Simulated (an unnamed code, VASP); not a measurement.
# The cost of calculations on MoPd

The system is a crystal of composition MoPd. A run at the B3LYP level (2 atoms, 6×6×6 k mesh) took 29 s in the unnamed code, on 2 threads of an Intel Xeon at 2.7 GHz.

Cell: 2 atoms, space group R-3m, edges of 4.913 Å, angles of 32.8°, 15.49 Å³ per atom. Single points with forces and stress, computed with the unnamed code. Settings: a 6×6×6 k mesh; no spin polarisation.

| Method | Basis | Gap (eV) | Pressure (GPa) | Wall time | Hardware | Notes |
| --- | --- | --- | --- | --- | --- | --- |
| PBE | PAW, 420 eV | none | −2.1 | 1.4 s | 1 thread, Arm Neoverse V2 |  |
| r²SCAN | PAW, 500 eV | none | −6.3 | 4.1 s | 2 threads, Arm Neoverse V2 | also bands on a path and fields on a grid |
| B3LYP | PAW, 420 eV | none | 0.7 | 29 s | 2 threads, Intel Xeon at 2.7 GHz |  |
| r²SCAN0 | PAW, 500 eV | none | −11.5 | 30 s | 1 × NVIDIA H100 + 2 threads, AMD EPYC 7R13 (Zen 3) |  |
| r²SCAN50 | PAW, 500 eV | none | −16.1 | 22 s | 1 × NVIDIA H100 + 2 threads, AMD EPYC 7R13 (Zen 3) |  |

No ratio to PBE is drawn for the higher levels, since the runs differ in hardware and settings.

The starting cell is the same as above. Relaxations of cell and atoms, computed with VASP 6.6.1. Settings: plane waves to 600 eV with PAW (Mo_sv, Pd); no spin polarisation. Hardware for each run: 1 MPI rank on an Intel Xeon 6975P-C (Granite Rapids).

| Method | k mesh | Relaxed volume (Å³/atom) | Gap (eV) |
| --- | --- | --- | --- |
| PBEsol | 10×10×10 | 14.80 | none |
| r²SCAN | 9×9×9 | 15.13 | none |

The B3LYP run was launched with `dft run input.yaml --threads 2 --pin off --max-ram 5632MiB --backend cpu --events-out ev --progress --plain --runs-dir out`.

Each time is the wall time of a single run on a shared host, where other jobs can slow it. Other jobs may have used the GPU too. The times of the unnamed code are those of a development build of December 2026. Results belong to these settings; their convergence is not shown here.
